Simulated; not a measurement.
# HfSiH3 at 9 levels of theory: results, times and hardware

HfSiH3 has 5 atoms, and is taken here with a charge of +1 and with spin multiplicity 7, which need not be its ground state. A run at the SC-NEVPT2(10,11)/def2-SVP level (65 basis functions) finished in 71 s, on 1 thread of an Intel Xeon at 2.8 GHz. Every run below took under five minutes.

Neighbour distances: Hf–Si 2.79 Å, Si–H 1.49 Å. Single points, run with an electronic-structure code. Settings: core potential.

| Method | Basis | Energy (hartree) | Wall time | Hardware | Notes |
| --- | --- | --- | --- | --- | --- |
| PBE | def2-TZVPP (140 functions) | −338.50198 | 9.0 s | 1 × NVIDIA H100 + 2 threads, AMD EPYC 7R13 (Zen 3) | unrestricted |
| B97M-V | def2-TZVPP (140 functions) | −338.55415 | 34 s | 1 × NVIDIA H100 + 2 threads, AMD EPYC 7R13 (Zen 3) | unrestricted |
| r²SCAN | def2-TZVPP (140 functions) | −338.63953 | 29 s | 1 × NVIDIA H100 + 2 threads, AMD EPYC 7R13 (Zen 3) | unrestricted |
| HF | def2-TZVPP (140 functions) | −337.56203 | 41 s | 1 thread, AMD EPYC 7R13 (Zen 3) | unrestricted |
| B3LYP | def2-TZVPP (140 functions) | −338.66111 | 12 s | 1 × NVIDIA H100 + 2 threads, AMD EPYC 7R13 (Zen 3) | unrestricted |
| PBE0 | def2-TZVPP (140 functions) | −338.49517 | 9.5 s | 1 × NVIDIA H100 + 2 threads, AMD EPYC 7R13 (Zen 3) | unrestricted |
| ωB97M-V | def2-TZVPP (140 functions) | −338.49155 | 26 s | 1 × NVIDIA H100 + 2 threads, AMD EPYC 7R13 (Zen 3) | unrestricted |
| B2PLYP | def2-TZVPP (140 functions) | −338.31554 | 15 s | 1 × NVIDIA H100 + 2 threads, AMD EPYC 7R13 (Zen 3) | 9 frozen orbitals; unrestricted |
| SC-NEVPT2(10,11) | def2-SVP (65 functions) | −337.53755 | 71 s | 1 thread, Intel Xeon at 2.8 GHz | frozen core; restricted open-shell |

No ratio to PBE/def2-TZVPP is drawn for the higher levels, because of different hardware or settings or searches for a lower state.

The SC-NEVPT2(10,11)/def2-SVP run was launched with `dft run in.yaml --threads 1 --pin off --events-out ev --progress --plain --max-ram 2393MiB`.

Times are wall-clock times, each measured once on a host shared with other jobs, which makes it rough. Other jobs may have used the GPU too. The program was a development build of December 2026, and later builds may differ in speed. Unless noted, its times include a search for a lower state from other starts. Results belong to these settings; their convergence is not shown here.
